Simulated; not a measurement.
# C2HF2 at 3 levels of theory: results, times and hardware

C2HF2 (SMILES F[C][C][FH+]) has 5 atoms, and is taken here with a charge of +1 and with spin multiplicity 1. A run at the CCSD(T)/def2-TZVPP level (138 basis functions) needed 28 s, on 2 threads of an Arm Neoverse N1. Every run below took under a minute.

Neighbour distances: C–F 1.24 to 1.37 Å, C–C 1.20 Å, F–H 0.98 Å. Single points, computed with an electronic-structure code. Each one ran with 2 threads of an Arm Neoverse N1.

| Method | Basis | Energy (hartree) | Wall time | Notes |
| --- | --- | --- | --- | --- |
| r²SCAN-D4 | def2-SVP (61 functions) | −275.56627 | 1.2 s | no search from other starts |
| HF | STO-3G (21 functions) | −270.99159 | 0.10 s |  |

No cost ratio is given, since the runs differ in settings.

Another geometry was used too. Neighbour distances: C–F 1.23 to 1.42 Å, C–C 1.23 Å, F–H 0.97 Å. Single point, run with an electronic-structure code. Settings: def2-TZVPP (138 functions). CCSD(T) (4 frozen orbitals) took 28 s on 2 threads of an Arm Neoverse N1. Result: energy −275.57753 hartree, correlation energy −0.83876 hartree.

The CCSD(T)/def2-TZVPP run was launched with `dft run input.yaml --threads 2 --pin off --max-ram 4350MiB --events-out events.jsonl --progress --plain --runs-dir runs`.

Times are wall-clock times, each measured once on a host shared with other jobs, which makes it rough. The times of the program are those of a development build of December 2026. Unless noted, its times include a search for a lower state from other starts. The results hold for the settings shown, and need not be converged.
